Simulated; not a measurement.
CH6LiNSi at 6 levels of theory: results, times and hardware

CH6LiNSi has 10 atoms, and is taken here as neutral and with spin multiplicity 1. A run at the CCSD(T)/def2-TZVPP level (207 basis functions) took 91 s, on 2 threads of an Intel Xeon Platinum 8175M (Skylake).

Neighbour distances include: Si–N 1.72 Å, Si–C 1.82 Å, C–N 1.48 Å, Li–N 1.73 Å. Single points, computed with an electronic-structure code. Settings: def2-TZVPP (207 functions). Each one ran with 2 threads of an Intel Xeon Platinum 8175M (Skylake).

Method     Energy (hartree)  Correlation energy (hartree)  HOMO–LUMO gap (eV)  Wall time  Notes
PBE-D4     −393.17942        –                             –                   4.8 s
r²SCAN-D4  −393.38562        –                             –                   7.0 s
B3LYP-D4   −393.52036        –                             –                   6.5 s
PBE0-D4    −393.21767        –                             4.25                6.0 s
ωB97M-V    −393.38941        –                             –                   16 s
CCSD(T)    −392.81161        −0.64370                      –                   91 s       7 frozen orbitals

At the same numerical settings on the same kind of machine, r²SCAN-D4 took about 1.5 times as long as PBE-D4, ωB97M-V about 3.3 times and CCSD(T) about 19 times.

The CCSD(T) run was launched with:
    dft run in.yaml --threads 2 --pin off --events-out ev --progress --plain --max-ram 4352MiB

Times are wall-clock times, each measured once on a host shared with other jobs, which makes it rough. The times of the program are those of a development build of December 2026. Unless noted, its times include a search for a lower state from other starts. Results belong to these settings; their convergence is not shown here.
